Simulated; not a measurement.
# How long does CCSD(T) take for VTe2?

VTe2 has 3 atoms, and is taken here as neutral and with spin multiplicity 4, which need not be its ground state. A run at the CCSD(T)/def2-SVP level (83 basis functions) took 13 s, on 4 threads of an Arm Neoverse V1, building on an earlier run. Every run below took under five minutes.

Neighbour distances: Te–Te 2.74 Å, V–Te 2.59 Å. Single points, run with an electronic-structure code. Settings: unrestricted; no search from other starts; core potential; started from an earlier run. Each run used 4 threads of an Arm Neoverse V1.

| Method | Basis | Energy (hartree) | Correlation energy (hartree) | Wall time | Notes |
| --- | --- | --- | --- | --- | --- |
| PBE-D4 | def2-TZVP (145 functions) | −1479.86639 | – | 2.9 s |  |
| revPBE-D4 | def2-TZVP (145 functions) | −1480.09817 | – | 3.0 s |  |
| r²SCAN-D4 | def2-TZVP (145 functions) | −1480.27923 | – | 17 s |  |
| HF | def2-TZVP (145 functions) | −1476.96630 | – | 7.5 s |  |
| BHLYP-D4 | def2-TZVP (145 functions) | −1479.94325 | – | 14 s |  |
| PBE0-D4 | def2-TZVP (145 functions) | −1479.90801 | – | 9.0 s |  |
| ωB97M-V | def2-TZVP (145 functions) | −1479.95791 | – | 66 s |  |
| PBE-QIDH | def2-TZVP (145 functions) | −1479.42227 | – | 16 s | 13 frozen orbitals |
| MP2 | def2-TZVP (145 functions) | −1478.17954 | −1.21324 | 8.0 s | 13 frozen orbitals |
| RPA@PBE | def2-TZVP (145 functions) | −1478.55518 | −1.70780 | 5.5 s | 13 frozen orbitals |
| CCSD(T) | def2-SVP (83 functions) | −1477.31392 | −0.49040 | 13 s | 13 frozen orbitals |

No ratio to PBE-D4/def2-TZVP is drawn for the higher levels, because of different settings or a start from an earlier run. ⟨S²⟩ of the unrestricted determinant reaches 4.11, against 3.75 for a pure spin state. The T1 diagnostic reaches 0.045, so coupled cluster is less dependable here than usual.

The CCSD(T)/def2-SVP run was launched with `dft run in.yaml --threads 4 --pin off --events-out ev --progress --plain --max-ram 3916MiB`.

Each time is the wall time of a single run on a shared host, where other jobs can slow it. The times of the program are those of a development build of December 2026. Results belong to these settings; their convergence is not shown here.
